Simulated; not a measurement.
# Be7: results and run times by method

Be7 has 7 atoms, and is taken here with a charge of −1 and with spin multiplicity 2. A run at the CCSD(T)/def2-TZVPPD level (154 basis functions) took 3.5 min, on 4 threads of an Arm Neoverse V1, building on an earlier run. Every run below took under five minutes.

Neighbour distances: Be–Be 1.91 to 2.25 Å. Single points, computed with an electronic-structure code. Settings: unrestricted; no search from other starts; started from an earlier run. Each run used 4 threads of an Arm Neoverse V1.
- PBE (def2-TZVPD, 154 functions; also forces): 8.0 s; energy −102.85846 hartree
- revPBE (def2-TZVPD, 154 functions): 8.0 s; energy −103.06285 hartree
- r²SCAN (def2-TZVPD, 154 functions): 16 s; energy −103.00054 hartree
- CAM-B3LYP (def2-TZVPD, 154 functions): 13 s; energy −102.89926 hartree
- PBE0 (def2-TZVPD, 154 functions): 9.0 s; energy −102.88048 hartree
- CCSD(T) (def2-TZVPPD, 154 functions; no frozen orbitals): 3.5 min; energy −102.83259 hartree, correlation energy −0.60015 hartree

No ratio to PBE/def2-TZVPD is drawn for the higher levels, since the runs differ in settings. ⟨S²⟩ of the unrestricted determinant reaches 2.54, against 0.75 for a pure spin state. The T1 diagnostic reaches 0.085, so coupled cluster is less dependable here than usual.

The CCSD(T)/def2-TZVPPD run was launched with `dft run in.yaml --threads 4 --pin off --events-out ev --progress --plain --max-ram 3916MiB`.

Each time is the wall time of a single run on a host shared with other jobs, which makes it rough. The program was a development build of December 2026, and later builds may differ in speed. Results belong to these settings; their convergence is not shown here.
